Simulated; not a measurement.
# What PBE and CCSD(T) cost for CH2ClZn

CH2ClZn has 5 atoms, and is taken here with a charge of +1 and with spin multiplicity 1. A run at the CCSD(T)/def2-TZVPP level (165 basis functions) finished in 37 s, on 2 threads of an Intel Xeon Platinum 8259CL (Cascade Lake).

Neighbour distances: Zn–C 1.99 Å, C–Cl 1.80 Å, Cl–H 1.32 Å, C–H 1.10 Å. Single points, computed with an electronic-structure code. Settings: def2-TZVPP (165 functions). Hardware for each run: 2 threads of an Intel Xeon Platinum 8259CL (Cascade Lake).
- PBE-D4: 2.7 s; energy −2278.00314 hartree
- r²SCAN-D4: 6.0 s; energy −2278.42663 hartree
- B3LYP-D4: 3.6 s; energy −2278.57113 hartree
- PBE0-D4: 4.7 s; energy −2278.05024 hartree, HOMO–LUMO gap 3.24 eV
- ωB97M-V: 11 s; energy −2278.34968 hartree
- CCSD(T) (15 frozen orbitals): 37 s; energy −2276.79836 hartree, correlation energy −0.87000 hartree

At the same numerical settings on the same kind of machine, r²SCAN-D4 took about 2.2 times as long as PBE-D4, ωB97M-V about 3.9 times and CCSD(T) about 14 times.

The CCSD(T) run was launched with `dft run in.yaml --threads 2 --pin off --events-out ev --progress --plain --max-ram 4352MiB`.

Times are wall-clock times, each measured once on a shared host, where other jobs can slow it. The times of the program are those of a development build of December 2026. Unless noted, its times include a search for a lower state from other starts. Results belong to these settings; their convergence is not shown here.
